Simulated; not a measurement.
# How long does CCSD(T) take for C2H7B2F?

C2H7B2F (SMILES BCB(C)F) has 12 atoms, and is taken here as neutral and with spin multiplicity 1. A run at the CCSD(T)/def2-TZVPP level (253 basis functions) took 2.4 min, on 4 threads of an Arm Neoverse V1. Every run below took under five minutes.

Neighbour distances: B–F 1.33 Å, B–C 1.55 to 1.57 Å, C–H 1.09 to 1.10 Å, B–H 1.20 Å. Single points, run with an electronic-structure code. Hardware for each run: 4 threads of an Arm Neoverse V1.

| Method | Basis | Energy (hartree) | Correlation energy (hartree) | HOMO–LUMO gap (eV) | Dipole (D) | Wall time | Notes |
| --- | --- | --- | --- | --- | --- | --- | --- |
| PBE-D4 | def2-TZVPP (253 functions) | −229.81722 | – | 4.72 | 1.37 | 2.7 s | also forces |
| r²SCAN-D4 | def2-TZVPP (253 functions) | −229.98776 | – | 5.37 | 1.40 | 4.7 s | also forces |
| B3LYP-D4 | def2-TZVPP (253 functions) | −230.14548 | – | 6.68 | 1.39 | 4.3 s | also forces |
| PBE0-D4 | def2-TZVPP (253 functions) | −229.84960 | – | 7.11 | – | 2.6 s |  |
| ωB97X-V | def2-TZVPP (253 functions) | −230.04851 | – | 11.73 | – | 7.5 s |  |
| B2PLYP | def2-TZVPP (253 functions) | −229.93068 | – | – | – | 4.7 s | 5 frozen orbitals |
| MP2 | def2-QZVPP (495 functions) | −229.64128 | −0.85587 | – | – | 23 s | 5 frozen orbitals |
| CCSD(T) | def2-TZVPP (253 functions) | −229.64720 | −0.87236 | – | – | 2.4 min | 5 frozen orbitals |

On like hardware and at like settings, r²SCAN-D4/def2-TZVPP took about 1.8 times as long as PBE-D4/def2-TZVPP, and B3LYP-D4/def2-TZVPP about 1.6 times. No ratio to PBE-D4/def2-TZVPP is drawn for the other higher levels, since the runs differ in settings.

The CCSD(T)/def2-TZVPP run was launched with `dft run in.yaml --threads 4 --pin off --events-out ev --progress --plain --max-ram 10444MiB`.

Each time is the wall time of a single run on a host shared with other jobs, which makes it rough. The program was a development build of December 2026, and later builds may differ in speed. Unless noted, its times include a search for a lower state from other starts. Results belong to these settings; their convergence is not shown here.
